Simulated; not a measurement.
Timings for B2H5: PBE, CCSDT(Q) and more

B2H5 has 7 atoms, and is taken here as neutral and with spin multiplicity 2. A run at the CCSDT(Q)/cc-pVDZ level (53 basis functions) took 65 s, on 1 thread of an Arm Neoverse V2. Every run below took under five minutes.

Neighbour distances: B–H 1.19 to 1.29 Å. No bond of normal length joins BH3 and BH2, which come within 1.77 Å. The geometry need not be a minimum. Single points, run with an electronic-structure code. Settings: cc-pVDZ (53 functions). Hardware for each run: 1 thread of an Arm Neoverse V2.

Method          Energy (hartree)  Correlation energy (hartree)  Dipole (D)  Wall time  Notes
BLYP            −52.46680         –                             –           6.5 s      unrestricted
PBE             −52.40111         –                             –           8.0 s      unrestricted
r²SCAN          −52.46666         –                             0.37        19 s       unrestricted; also forces
HF              −52.11063         –                             –           0.48 s     unrestricted
B3LYP           −52.52813         –                             –           2.4 s      unrestricted
PBE0            −52.42643         –                             0.09        1.9 s      unrestricted; also forces
ωB97M-V         −52.45024         –                             0.06        6.0 s      unrestricted; also forces
B2PLYP          −52.43499         –                             –           1.8 s      2 frozen orbitals; unrestricted
MP2             −52.27774         −0.16711                      –           0.60 s     2 frozen orbitals; unrestricted
RPA@PBE         −52.46761         −0.37229                      –           11 s       2 frozen orbitals; unrestricted
SC-NEVPT2(9,9)  −52.27783         –                             –           15 s       frozen core; restricted open-shell
CCSD(T)         −52.32618         −0.21555                      –           10 s       2 frozen orbitals; unrestricted; also forces
CCSDT(Q)        −52.32720         −0.21657                      –           65 s       2 frozen orbitals; unrestricted

No ratio to PBE is drawn for the higher levels, because of different settings or searches for a lower state. CCSDT(Q) lies 1.02 millihartree below CCSD(T).

The CCSDT(Q) run was launched with:
    dft run in.yaml --threads 1 --pin off --events-out ev --progress --plain --max-ram 2393MiB

Each time is the wall time of a single run on a shared host, where other jobs can slow it. The program was a development build of December 2026, and later builds may differ in speed. Unless noted, its times include a search for a lower state from other starts. The results hold for the settings shown, and need not be converged.
